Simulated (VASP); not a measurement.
# Timings for NaSe: LDA, PBE0 and more

The system is a crystal of composition NaSe. A run at the PBE0 level (2 atoms, 4×4×4 k mesh) needed 11 min in VASP, with 1 MPI rank on an Intel Xeon.

Starting cell: 2 atoms, space group Fm-3m, edges of 4.236 Å, angles of 60°, 26.87 Å³ per atom. Relaxations of cell and atoms, run with VASP 6.6.1. Settings: a 7×7×7 k mesh; no spin polarisation.

| Method | Basis | Relaxed volume (Å³/atom) | Gap (eV) | Wall time | Hardware |
| --- | --- | --- | --- | --- | --- |
| LDA | PAW (Na_pv, Se), 500 eV | 23.21 | none | 16 s | 1 MPI rank, Intel Xeon (Emerald Rapids) |
| r²SCAN | PAW (Na_pv, Se), 550 eV | 25.13 | none | 2.0 min | 1 MPI rank, Intel Xeon 6975P-C (Granite Rapids) |

No ratio is drawn from the two times, since the runs differ in hardware and settings. The time of r²SCAN includes a first relaxation with PBE, which took 22 s.

Another cell: 2 atoms, edges of 4.233 Å, angles of 60°, 26.82 Å³ per atom. Single point with forces and stress, computed with VASP 6.6.1. Settings: plane waves to 400 eV with PAW (Na_pv, Se); a 4×4×4 k mesh; no spin polarisation. PBE0 took 11 min with 1 MPI rank on an Intel Xeon. Result: no gap, pressure −1.8 GPa, largest force 0.139 eV/Å.

The time of PBE0 includes a first step with PBE, which took 9.4 s.

Each step of the PBE0 run was launched with `mpirun -np 1 vasp_std > vasp.out`.

Times are wall-clock times, each measured once on a host shared with other jobs, which makes it rough. The 4×4×4 mesh is coarse, and a denser one would cost more. The results hold for the settings shown, and need not be converged.
